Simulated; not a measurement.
C3H6AlLi: results and run times by method

C3H6AlLi has 11 atoms, and is taken here as neutral and with spin multiplicity 1. A run at the CCSD(T)/def2-SVP level (99 basis functions) took 17 s, on 2 threads of an AMD EPYC (Zen 3).

Neighbour distances include: Al–C 1.96 to 2.00 Å, Li–Al 2.38 Å, C–C 1.36 to 1.49 Å, Li–C 2.10 to 2.42 Å. Single points, run with an electronic-structure code. Each one ran with 2 threads of an AMD EPYC (Zen 3).

Method   Basis                       Energy (hartree)  Correlation energy (hartree)  Wall time  Notes
MP2      def2-TZVPP (238 functions)  −367.10435        −0.63038                      15 s       8 frozen orbitals
CCSD(T)  def2-SVP (99 functions)     −366.81480        −0.55850                      17 s       8 frozen orbitals

No ratio is drawn from the two times, since the runs differ in settings.

The CCSD(T)/def2-SVP run was launched with:
    dft run input.yaml --threads 2 --pin off --max-ram 4350MiB --events-out events.jsonl --progress --plain --runs-dir runs

Times are wall-clock times, each measured once on a host shared with other jobs, which makes it rough. The program was a development build of December 2026, and later builds may differ in speed. Unless noted, its times include a search for a lower state from other starts. The results hold for the settings shown, and need not be converged.
